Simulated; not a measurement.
# Timings for Ga2O3: PBE, HSE06 and more

The system is a periodic cell of composition Ga2O3. A run at the HSE06 level (80 atoms, 1×1×1 k mesh) finished in 2.0 min, on 8 threads of an Intel Xeon Platinum 8259CL (Cascade Lake). Every run below took under five minutes.

Cell: 80 atoms, space group R-3c, edges of 10.798 Å, angles of 55.9°, 10.06 Å³ per atom. Single points with forces, run with an electronic-structure code. Settings: a 1×1×1 k mesh; no spin polarisation.

| Method | Basis | Gap (eV) | Pressure (GPa) | Largest force (eV/Å) | Wall time | Hardware | Notes |
| --- | --- | --- | --- | --- | --- | --- | --- |
| PBE | PAW (an earlier set), 420 eV | 2.54 | – | 0.053 | 5.7 s | 8 threads, Intel Xeon Platinum 8259CL (Cascade Lake) |  |
| r²SCAN | PAW (an earlier set), 500 eV | 3.23 | −9.5 | 0.078 | 12 s | 8 threads, Intel Xeon Platinum 8259CL (Cascade Lake) | also stress |
| HSE06 | PAW (an earlier set), 420 eV | 4.31 | −9.6 | 0.080 | 2.0 min | 8 threads, Intel Xeon Platinum 8259CL (Cascade Lake) | also stress |
| HSE06 | PAW (an earlier set), 420 eV | 4.31 | −9.6 | 0.080 | 28 s | 1 × NVIDIA H100 + 4 threads, AMD EPYC 7R13 (Zen 3) | also stress |

No ratio to PBE is drawn for r²SCAN, HSE06 (CPU) or HSE06 (GPU), since the runs differ in hardware or settings. The gap is 1.77 eV wider with HSE06 (CPU) than with PBE.

The HSE06 (CPU) run was launched with `dft run input.yaml --threads 8 --pin off --max-ram 19783MiB --backend cpu --events-out ev --progress --plain --runs-dir out`.

Each time is the wall time of a single run on a host shared with other jobs, which makes it rough. Other jobs may have used the GPU too. The times of the program are those of a development build of December 2026. Gaps are read on the k mesh, which can miss the band edges. The 1×1×1 mesh is coarse, and a denser one would cost more. Results belong to these settings; their convergence is not shown here.
